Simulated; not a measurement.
# Timings for CHGeP: PBE, CCSDT(Q) and more

CHGeP has 4 atoms, and is taken here with a charge of +1 and with spin multiplicity 4, which need not be its ground state. A run at the CCSDT(Q)/cc-pVDZ level (64 basis functions) needed 5.8 min, on 1 thread of an Arm Neoverse N1. Every run below took under ten minutes.

Neighbour distances: Ge–C 1.83 Å, C–P 1.57 Å, Ge–H 1.54 Å. Single points, computed with an electronic-structure code. Hardware for each run: 1 thread of an Arm Neoverse N1.

| Method | Basis | Energy (hartree) | Correlation energy (hartree) | Wall time | Notes |
| --- | --- | --- | --- | --- | --- |
| LDA | cc-pVDZ (64 functions) | −2451.74392 | – | 8.5 s | unrestricted |
| PBE | cc-pVDZ (64 functions) | −2456.02081 | – | 15 s | unrestricted |
| r²SCAN | cc-pVDZ (64 functions) | −2456.48398 | – | 40 s | unrestricted; also forces |
| HF | cc-pVDZ (64 functions) | −2454.09973 | – | 17 s | unrestricted |
| B3LYP | cc-pVDZ (64 functions) | −2456.60315 | – | 15 s | unrestricted |
| CAM-B3LYP | cc-pVDZ (64 functions) | −2456.63600 | – | 17 s | unrestricted |
| ωB97M-V | cc-pVDZ (64 functions) | −2456.39066 | – | 87 s | unrestricted; also forces |
| B2PLYP | cc-pVDZ (64 functions) | −2455.95272 | – | 26 s | 20 frozen orbitals; unrestricted |
| MP2 | STO-3G (33 functions) | −2426.41419 | −0.10002 | 4.7 s | no frozen orbitals; unrestricted |
| RPA@PBE | cc-pVDZ (64 functions) | −2454.52385 | −0.46614 | 23 s | 20 frozen orbitals; unrestricted |
| MRCISD+Q(9,7) | STO-3G (33 functions) | −2426.45480 | – | 6.5 s | frozen core; restricted open-shell |
| CCSD | cc-pVDZ (64 functions) | −2454.38327 | −0.28354 | 64 s | 20 frozen orbitals; unrestricted |
| CCSD(T) | cc-pVDZ (64 functions) | −2454.39584 | −0.30460 | 67 s | 20 frozen orbitals; restricted open-shell; also forces |
| CCSDT(Q) | cc-pVDZ (64 functions) | −2454.39966 | −0.29992 | 5.8 min | 20 frozen orbitals; unrestricted |

No ratio to PBE/cc-pVDZ is drawn for the higher levels, because of different settings or searches for a lower state. ⟨S²⟩ of the unrestricted determinant reaches 4.06, against 3.75 for a pure spin state.

The CCSDT(Q)/cc-pVDZ run was launched with `dft run in.yaml --threads 1 --pin off --events-out ev --progress --plain --max-ram 2393MiB`.

Times are wall-clock times, each measured once on a host shared with other jobs, which makes it rough. The program was a development build of December 2026, and later builds may differ in speed. Unless noted, its times include a search for a lower state from other starts. The results hold for the settings shown, and need not be converged.
